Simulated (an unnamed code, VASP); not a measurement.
# What r²SCAN cost for SrHfBr6

The system is a periodic cell of composition SrHfBr6. A relaxation of cell and atoms at the r²SCAN+rVV10 level (8 atoms, 4×4×4 k mesh) needed 3.7 h in VASP, with 1 MPI rank on an Intel Xeon.

Starting cell: 8 atoms, edges of 6.888, 6.887 and 7.490 Å, angles of 62.6°, 90° and 60°, 32.61 Å³ per atom. Relaxation of cell and atoms, run with VASP 6.6.1. Settings: plane waves to 600 eV with PAW (Br, Hf_pv, Sr_sv); a 4×4×4 k mesh; no spin polarisation. r²SCAN+rVV10 took 3.7 h with 1 MPI rank on an Intel Xeon. Result: relaxed volume 32.60 Å³/atom, gap 3.61 eV.

The time of r²SCAN+rVV10 includes a first step with PBE, which took 7.8 min.

Starting cell: 8 atoms, space group P1, edges of 7.076, 6.876 and 7.342 Å, angles of 63.7°, 90.9° and 59°, 32.53 Å³ per atom. Relaxation of cell and atoms, run with the unnamed code. Further output: fields on a grid. Settings: plane waves to 420 eV with PAW; a 4×4×4 k mesh; no spin polarisation. PBEsol result: relaxed volume 32.62 Å³/atom, gap 3.14 eV.

Each step of the r²SCAN+rVV10 run was launched with `mpirun -np 1 vasp_std > vasp.out`.

Each time is the wall time of a single run on a host shared with other jobs, which makes it rough. Gaps are read on the k mesh, which can miss the band edges. The results hold for the settings shown, and need not be converged.
